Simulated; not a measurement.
# How long does PBE0 take for AlNH7OF?

AlNH7OF has 11 atoms, and is taken here as neutral and with spin multiplicity 1. A geometry optimisation at the PBE0/def2-SVP level (95 basis functions) needed 32 s, on 2 threads of an Intel Xeon Platinum 8488C (Sapphire Rapids).

Neighbour distances at the start include: Al–O 1.82 Å, Al–H 1.58 to 1.59 Å, F–H 0.92 Å, O–H 0.96 Å. No bond of normal length joins AlH3O, HF and NH3, which come within 2.27 Å. Geometry optimisation, run with an electronic-structure code. Settings: def2-SVP (95 functions). PBE0 took 32 s on 2 threads of an Intel Xeon Platinum 8488C (Sapphire Rapids). Result: energy −475.95687 hartree, dipole 6.26 D.

Neighbour distances at the start include: Al–O 1.83 Å, Al–H 1.59 to 1.60 Å, F–H 0.92 Å, O–H 0.97 Å. No bond of normal length joins AlH3O, NH3 and HF, which come within 2.18 Å. Geometry optimisation, run with an electronic-structure code. Settings: def2-SVP (95 functions). PBE-D4 took 46 s on 2 threads of an Arm Neoverse V2. Result: energy −475.91101 hartree, dipole 1.83 D.

The PBE0 run was launched with `dft run input.yaml --threads 2 --pin off --max-ram 3072MiB --backend cpu --events-out ev --progress --plain --runs-dir out`.

Times are wall-clock times, each measured once on a shared host, where other jobs can slow it. The times of the program are those of a development build of December 2026. Unless noted, its times include a search for a lower state from other starts. The results hold for the settings shown, and need not be converged.
